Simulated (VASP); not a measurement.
TmB2: results and run times by method

The system is a crystal of composition TmB2. A run at the HSE06 level (3 atoms, 4×4×3 k mesh) finished in 63 min in VASP, with 1 MPI rank on an AMD EPYC (Zen 5).

Cell: 3 atoms, space group P6/mmm, edges of 3.257, 3.257 and 3.747 Å, angles of 90°, 90° and 120°, 11.48 Å³ per atom. Single points with forces, stress and populations, run with VASP 6.6.1. Settings: plane waves to 520 eV with PAW (B, Tm); spin-polarised.

Method  k mesh  Gap (eV)  Pressure (GPa)  Net moment (μB)  Wall time  Hardware                                               Notes
PBE     9×9×7   none      2.3             1.59             2.4 min    1 MPI rank, AMD EPYC 9R45 (Zen 5)
SCAN    7×7×5   none      −0.1            1.82             26 min     1 MPI rank, Intel Xeon Platinum 8259CL (Cascade Lake)  also bands on a path
r²SCAN  7×7×5   none      1.0             1.84             18 min     1 MPI rank, Intel Xeon Platinum 8259CL (Cascade Lake)  also bands on a path

No ratio to PBE is drawn for SCAN or r²SCAN, since the runs differ in hardware and settings.

Another cell: 3 atoms, space group P6/mmm, edges of 3.295, 3.295 and 3.765 Å, angles of 90°, 90° and 120°, 11.80 Å³ per atom. Single point with forces, stress and populations, run with VASP 6.6.1. Settings: plane waves to 520 eV with PAW (B, Tm); a 4×4×3 k mesh; spin-polarised. HSE06 took 63 min with 1 MPI rank on an AMD EPYC (Zen 5). Result: no gap, pressure −4.2 GPa, net moment 2.08 μB.

The time of HSE06 includes a first step with PBE, which took 71 s.

Each step of the HSE06 run was launched with:
    mpirun -np 1 vasp_std > vasp.out

Each time is the wall time of a single run on a host shared with other jobs, which makes it rough. The 4×4×3 mesh is coarse, and a denser one would cost more. Some runs may not have reached the lowest state. Results belong to these settings; their convergence is not shown here.
